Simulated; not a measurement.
# The cost of calculations on C9H14N

C9H14N (SMILES CCCC[n+]1ccccc1) has 24 atoms, and is taken here with a charge of +1 and with spin multiplicity 3, which need not be its ground state. A run at the PBE0-D4/def2-TZVP level (394 basis functions) needed 85 s, on 4 threads of an Arm Neoverse V1.

Neighbour distances: C–N 1.36 to 1.49 Å, C–C 1.39 to 1.53 Å, C–H 1.10 to 1.11 Å. Single points, run with an electronic-structure code. Settings: def2-TZVP (394 functions); unrestricted; no search from other starts. Each one ran with 4 threads of an Arm Neoverse V1.
- PBE-D4 (started from an earlier run): 42 s; energy −405.38669 hartree
- PBE0-D4: 85 s; energy −405.43258 hartree

No cost ratio is given, since the runs differ in settings.

The PBE0-D4 run was launched with `dft run in.yaml --threads 4 --pin off --events-out ev --progress --plain --max-ram 9574MiB`.

Times are wall-clock times, each measured once on a host shared with other jobs, which makes it rough. The times of the program are those of a development build of December 2026. The results hold for the settings shown, and need not be converged.
